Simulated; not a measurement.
# CH9HfNO3Si: results and run times by method

CH9HfNO3Si (SMILES C[O][Hf]([NH2])([OH])[O][SiH3]) has 16 atoms, and is taken here as neutral and with spin multiplicity 1. A run at the CCSD(T)/def2-TZVPP level (379 basis functions) needed 16 s, on one NVIDIA H100 GPU and 2 threads of an AMD EPYC 7R13 (Zen 3). Every run below took under a minute.

Neighbour distances include: Hf–O 1.92 to 1.96 Å, Hf–N 2.04 Å, Si–O 1.62 Å, C–O 1.39 Å. Single points, computed with an electronic-structure code. Settings: core potential. Each run used one NVIDIA H100 GPU and 2 threads of an AMD EPYC 7R13 (Zen 3).

| Method | Basis | Energy (hartree) | Correlation energy (hartree) | HOMO–LUMO gap (eV) | Dipole (D) | Wall time | Notes |
| --- | --- | --- | --- | --- | --- | --- | --- |
| BLYP-D4 | def2-TZVPP (379 functions) | −661.81598 | – | 4.71 | – | 2.9 s |  |
| revPBE-D4 | def2-TZVPP (379 functions) | −661.79764 | – | 4.84 | – | 3.0 s |  |
| B97M-V | def2-TZVPP (379 functions) | −661.74845 | – | 5.20 | – | 3.8 s |  |
| r²SCAN-D4 | def2-TZVPP (379 functions) | −661.72753 | – | 5.60 | 2.14 | 3.6 s | also forces |
| HSE06-D4 | def2-TZVPP (379 functions) | −661.38088 | – | 6.18 | – | 3.2 s |  |
| PBE0-D4 | def2-TZVPP (379 functions) | −661.40514 | – | 6.94 | – | 2.9 s |  |
| r²SCANh-D4 | def2-TZVPP (379 functions) | −661.68864 | – | 6.35 | – | 3.0 s |  |
| PBE-QIDH | def2-TZVPP (379 functions) | −661.19505 | – | – | – | 3.3 s | 10 frozen orbitals |
| MP2 | def2-QZVPP (706 functions) | −660.73509 | −1.69726 | – | – | 6.0 s | 10 frozen orbitals |
| RPA@PBE | def2-TZVPP (379 functions) | −661.35356 | −2.44807 | – | – | 7.0 s | 10 frozen orbitals |
| CCSD(T) | def2-TZVPP (379 functions) | −660.66199 | −1.65027 | – | – | 16 s | 10 frozen orbitals |

No ratio to BLYP-D4/def2-TZVPP is drawn for the higher levels, because of different settings or a GPU on a shared host.

The CCSD(T)/def2-TZVPP run was launched with `dft run in.yaml --threads 2 --pin off --events-out ev --progress --plain --max-ram 20480MiB --backend cuda --devices 0, --max-vram 18GiB`.

Times are wall-clock times, each measured once on a host shared with other jobs, which makes it rough. Other jobs may have used the GPU too. The program was a development build of December 2026, and later builds may differ in speed. Unless noted, its times include a search for a lower state from other starts. Results belong to these settings; their convergence is not shown here.
